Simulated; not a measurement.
# The cost of calculations on Ta3NbO10

The system is a crystal of composition Ta3NbO10. A relaxation of cell and atoms at the r²SCAN level (14 atoms, 6×6×4 k mesh) took 13 min, on 2 threads of an Intel Xeon at 2.5 GHz (Skylake/Cascade Lake).

Starting cell: 14 atoms, space group Cm, edges of 5.440, 5.440 and 6.800 Å, angles of 101.5°, 101.5° and 90.3°, 13.79 Å³ per atom. Relaxation of cell and atoms, computed with an electronic-structure code. Settings: plane waves to 500 eV with PAW; a 6×6×4 k mesh; no spin polarisation. r²SCAN took 13 min on 2 threads of an Intel Xeon at 2.5 GHz (Skylake/Cascade Lake). Result: relaxed volume 13.80 Å³/atom, gap 2.39 eV.

Starting cell: 14 atoms, space group Cm, edges of 5.478, 5.478 and 6.851 Å, angles of 101.4°, 101.4° and 90.3°, 14.09 Å³ per atom. Relaxation of cell and atoms, run with an electronic-structure code. Settings: plane waves to 420 eV with PAW; a 6×6×4 k mesh; no spin polarisation. PBE took 5.9 min on 2 threads of an Intel Xeon at 2.5 GHz (Skylake/Cascade Lake). Result: relaxed volume 14.10 Å³/atom, gap 1.95 eV.

The r²SCAN run was launched with `dft run input.yaml --threads 2 --pin off --max-ram 5120MiB --backend cpu --events-out ev --progress --plain --runs-dir out`.

Times are wall-clock times, each measured once on a host shared with other jobs, which makes it rough. The times of the program are those of a development build of December 2026. Gaps are read on the k mesh, which can miss the band edges. The results hold for the settings shown, and need not be converged.
